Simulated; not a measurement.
# CH5NOSn at 9 levels of theory: results, times and hardware

CH5NOSn has 9 atoms, and is taken here with a charge of +1 and with spin multiplicity 2. A run at the CCSD(T)/def2-SVP level (93 basis functions) needed 5.4 min, on 1 thread of an Arm Neoverse V1.

Neighbour distances include: Sn–O 1.98 Å, Sn–N 2.02 Å, C–O 1.40 Å, N–H 1.01 Å. Single points, run with an electronic-structure code. Settings: def2-SVP (93 functions); unrestricted; core potential. Each one ran with 1 thread of an Arm Neoverse V1.

| Method | Energy (hartree) | Correlation energy (hartree) | Wall time | Notes |
| --- | --- | --- | --- | --- |
| PBE | −384.75462 | – | 35 s |  |
| SVWN5 | −383.25370 | – | 17 s |  |
| r²SCAN | −384.93652 | – | 91 s |  |
| HF | −383.02659 | – | 30 s |  |
| B3LYP | −385.02330 | – | 59 s |  |
| PBE0 | −384.75628 | – | 74 s |  |
| ωB97M-V | −384.81182 | – | 6.0 min |  |
| MP2 | −383.57901 | −0.55242 | 29 s | 7 frozen orbitals |
| CCSD(T) | −383.64295 | −0.61636 | 5.4 min | 7 frozen orbitals |

No ratio to PBE is drawn for the higher levels, because of different settings or searches for a lower state. MP2 gives 90 % of the correlation energy of CCSD(T).

The CCSD(T) run was launched with `dft run job.yaml --threads 1 --pin off --max-ram 2610MiB --events-out events.jsonl --progress --plain --runs-dir runs`.

Each time is the wall time of a single run on a shared host, where other jobs can slow it. The times of the program are those of a development build of December 2026. Unless noted, its times include a search for a lower state from other starts. Results belong to these settings; their convergence is not shown here.
